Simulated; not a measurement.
# Timings for CoPdO2: PBE and r²SCAN

The system is a crystal of composition CoPdO2. A run at the r²SCAN level (4 atoms, 12×12×6 k mesh) needed 77 s, on 1 thread of an Arm Neoverse V1. Every run below took under five minutes.

Cell: 4 atoms, space group P-3m1, edges of 2.792, 2.792 and 6.451 Å, angles of 90°, 90° and 120°, 10.89 Å³ per atom. Single points with forces, stress and populations, computed with an electronic-structure code. Settings: a 12×12×6 k mesh; spin-polarised. Each run used 1 thread of an Arm Neoverse V1.

| Method | Basis | Gap (eV) | Pressure (GPa) | Net moment (μB) | Wall time | Notes |
| --- | --- | --- | --- | --- | --- | --- |
| PBE | PAW, 420 eV | none | 0.0 | 0.68 | 79 s | also bands on a path, DOS, Bader charges and fields on a grid |
| r²SCAN | PAW, 500 eV | none | −6.0 | 0.99 | 77 s |  |

No ratio is drawn from the two times, since the runs differ in settings.

The r²SCAN run was launched with `dft run input.yaml --threads 1 --pin off --max-ram 2560MiB --backend cpu --events-out ev --progress --plain --runs-dir out`.

Each time is the wall time of a single run on a shared host, where other jobs can slow it. The times of the program are those of a development build of December 2026. With spin, its times can include a search for a lower state. Some runs may not have reached the lowest state. The results hold for the settings shown, and need not be converged.
